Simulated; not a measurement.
# How long does r²SCAN take for Si2NH3?

Si2NH3 has 6 atoms, and is taken here as neutral and with spin multiplicity 1. A run at the r²SCAN-D4/def2-SVP level (65 basis functions) took 5.7 s, on 1 thread of an AMD EPYC (Zen 3). Every run below took under ten seconds.

Neighbour distances: Si–N 1.61 to 1.71 Å, Si–H 1.50 Å. No bond of normal length joins Si2NH, H and H, which come within 0.78 Å. Single points, run with an electronic-structure code. Hardware for each run: 1 thread of an AMD EPYC (Zen 3).

| Method | Basis | Energy (hartree) | Wall time | Notes |
| --- | --- | --- | --- | --- |
| r²SCAN-D4 | def2-SVP (65 functions) | −635.14265 | 5.7 s | no search from other starts |
| HF | STO-3G (26 functions) | −626.55565 | 0.40 s |  |

No ratio is drawn from the two times, since the runs differ in settings. A busy host probably lengthened the run of r²SCAN-D4/def2-SVP.

The r²SCAN-D4/def2-SVP run was launched with `dft run input.yaml --threads 1 --pin off --max-ram 2610MiB --events-out events.jsonl --progress --plain --runs-dir runs`.

Each time is the wall time of a single run on a host shared with other jobs, which makes it rough. The times of the program are those of a development build of December 2026. Unless noted, its times include a search for a lower state from other starts. Results belong to these settings; their convergence is not shown here.
